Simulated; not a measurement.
# Timings for C5H8ClNSi: r²SCAN and PBE0

C5H8ClNSi (SMILES Cc1cccn1[SiH2]Cl) has 16 atoms, and is taken here as neutral and with spin multiplicity 3, which need not be its ground state. A run at the PBE0/def2-SVPD level (235 basis functions) finished in 32 s, on 4 threads of an Arm Neoverse V1. Every run below took under a minute.

Neighbour distances include: Si–Cl 2.07 Å, Si–N 1.75 Å, C–N 1.40 Å, C–C 1.37 to 1.49 Å. Single point, run with an electronic-structure code. Settings: def2-SVPD (235 functions); unrestricted. PBE0 took 32 s on 4 threads of an Arm Neoverse V1. Result: energy −998.75502 hartree.

Another geometry was used too. Neighbour distances include: Si–Cl 2.01 Å, Si–N 1.74 Å, C–N 1.38 Å, C–C 1.36 to 1.49 Å. Single point, computed with an electronic-structure code. Settings: def2-SVP (160 functions); unrestricted; no search from other starts. r²SCAN-D4 took 6.6 s on 4 threads of an Arm Neoverse V1. Result: energy −999.09343 hartree.

The PBE0/def2-SVPD run was launched with `dft run input.yaml --threads 4 --pin off --max-ram 7830MiB --events-out events.jsonl --progress --plain --runs-dir runs`.

Each time is the wall time of a single run on a host shared with other jobs, which makes it rough. The times of the program are those of a development build of December 2026. Unless noted, its times include a search for a lower state from other starts. Results belong to these settings; their convergence is not shown here.
